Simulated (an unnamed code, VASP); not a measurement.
# GaAlN2 at 3 levels of theory: results, times and hardware

The system is an interface cell of composition GaAlN2.

Cell: 4 atoms, edges of 3.096, 3.096 and 4.495 Å, angles of 90°. Single points with forces, populations and analysis of states, computed with the unnamed code. Settings: a 4×4×2 k mesh; no spin polarisation. Hardware for each run: one NVIDIA GB300 GPU and 8 threads of an Arm Neoverse V2.
- r²SCAN (plane waves to 500 eV with PAW): gap 3.41 eV, largest force 0.101 eV/Å
- HSE06 (plane waves to 420 eV with PAW): gap 4.23 eV, largest force 0.071 eV/Å

The cell is the same as above. Single points with forces and stress, run with VASP 6.6.1. Settings: no spin polarisation. Each one ran with 1 MPI rank on an Intel Xeon Platinum 8375C (Ice Lake).
- PBEsol (plane waves to 520 eV with PAW (Al, Ga_d, N); 6×6×4 mesh): 24 s; gap 2.85 eV, largest force 0.014 eV/Å
- r²SCAN (plane waves to 580 eV with PAW (Al, Ga_d, N); 4×4×2 mesh): 42 s; gap 3.42 eV, largest force 0.195 eV/Å
- HSE06 (plane waves to 520 eV with PAW (Al, Ga_d, N); 4×4×2 mesh): 13 min; gap 4.24 eV, largest force 0.070 eV/Å

No ratio to PBEsol is drawn for r²SCAN or HSE06, since the runs differ in settings. The times of r²SCAN and HSE06 include a first step with PBE, which took 11 s and 13 s.

Each step of the HSE06 (VASP) run was launched with `mpirun -np 1 vasp_std > vasp.out`.

Each time is the wall time of a single run on a host shared with other jobs, which makes it rough. Other jobs may have used the GPU too. The unnamed code was a development build of December 2026. Gaps lie between the cell's highest filled and lowest empty level on the k mesh. The 4×4×2 mesh is coarse, and a denser one would cost more. Results belong to these settings; their convergence is not shown here.
